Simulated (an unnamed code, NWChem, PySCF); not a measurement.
# How long does CCSD(T) take for BH2S2F?

BH2S2F (SMILES FB(S)S) has 6 atoms, and is taken here as neutral and with spin multiplicity 1. A run at the CCSD(T)/def2-QZVPP level (314 basis functions) needed 5.5 s in the unnamed code, on one NVIDIA H100 GPU and 2 threads of an AMD EPYC 7R13 (Zen 3).

Neighbour distances: B–S 1.81 Å, B–F 1.33 Å, S–H 1.34 Å. Single points, run with the unnamed code.

| Method | Basis | Energy (hartree) | Correlation energy (hartree) | HOMO–LUMO gap (eV) | Dipole (D) | Wall time | Hardware | Notes |
| --- | --- | --- | --- | --- | --- | --- | --- | --- |
| PBE-D4 | def2-TZVPP (174 functions) | −922.00409 | – | 5.21 | 0.72 | 1.4 s | 2 threads, AMD EPYC 7R13 (Zen 3) | also forces |
| r²SCAN-D4 | def2-TZVPP (174 functions) | −922.36793 | – | 5.80 | 0.79 | 2.9 s | 2 threads, AMD EPYC 7R13 (Zen 3) | also forces |
| B3LYP-D4 | def2-TZVPP (174 functions) | −922.52413 | – | 6.91 | 0.66 | 2.5 s | 2 threads, AMD EPYC 7R13 (Zen 3) | also forces |
| PBE0-D4 | def2-TZVPP (174 functions) | −922.07317 | – | 7.35 | – | 1.7 s | 2 threads, AMD EPYC 7R13 (Zen 3) |  |
| ωB97M-V | def2-TZVPP (174 functions) | −922.39784 | – | 11.56 | 0.70 | 6.0 s | 2 threads, AMD EPYC 7R13 (Zen 3) | also forces |
| B2PLYP | def2-TZVPP (174 functions) | −922.14587 | – | – | – | 2.9 s | 2 threads, AMD EPYC 7R13 (Zen 3) | 12 frozen orbitals |
| CCSD(T) | def2-TZVPP (174 functions) | −921.31447 | −0.76591 | – | – | 2.6 s | 1 × NVIDIA H100 + 2 threads, AMD EPYC 7R13 (Zen 3) | 12 frozen orbitals |
| CCSD(T) | def2-QZVPP (314 functions) | −921.40159 | −0.82545 | – | – | 5.5 s | 1 × NVIDIA H100 + 2 threads, AMD EPYC 7R13 (Zen 3) | 12 frozen orbitals |

On like hardware and at like settings, r²SCAN-D4/def2-TZVPP took about 2.0 times as long as PBE-D4/def2-TZVPP, and ωB97M-V/def2-TZVPP about 4.1 times. No ratio to PBE-D4/def2-TZVPP is drawn for some of the others, since the runs differ in hardware or settings.

Neighbour distances: B–S 1.81 Å, B–F 1.33 Å, S–H 1.34 Å. Single points, computed with PySCF 2.14.0. Each one ran with 1 thread of an Intel Xeon at 2.7 GHz.

| Method | Basis | Energy (hartree) | HOMO–LUMO gap (eV) | Dipole (D) | Notes |
| --- | --- | --- | --- | --- | --- |
| TPSS | 6-31G* (68 functions) | −922.40056 | 5.62 | 1.42 | also forces |
| HF | def2-SVP (74 functions) | −920.12079 | 14.10 | 1.04 | also forces |
| B3LYP | 6-31G* (68 functions) | −922.37803 | 7.10 | 1.35 | also forces |
| B2PLYP | def2-SVP (74 functions) | −921.66637 | – | – | 12 frozen orbitals |

The geometry is the same as just above. Single points, computed with NWChem 7.3.0. Each one ran with 1 thread of an Intel Xeon Platinum 8559C (Emerald Rapids).

| Method | Basis | Energy (hartree) | Correlation energy (hartree) | Dipole (D) | Notes |
| --- | --- | --- | --- | --- | --- |
| PBE-D3(BJ) | 3-21G (48 functions) | −917.25883 | – | 2.10 |  |
| MP2 | 6-31G* (68 functions) | −920.90406 | −0.48519 | – | 12 frozen orbitals |

The CCSD(T)/def2-QZVPP run was launched with `dft run in.yaml --threads 2 --pin off --events-out ev --progress --plain --max-ram 31744MiB --backend cuda --devices 0, --max-vram 18GiB`.

Times are wall-clock times, each measured once on a host shared with other jobs, which makes it rough. Other jobs may have used the GPU too. The times of the unnamed code are those of a development build of December 2026. Unless noted, its times include a search for a lower state from other starts. The results hold for the settings shown, and need not be converged.
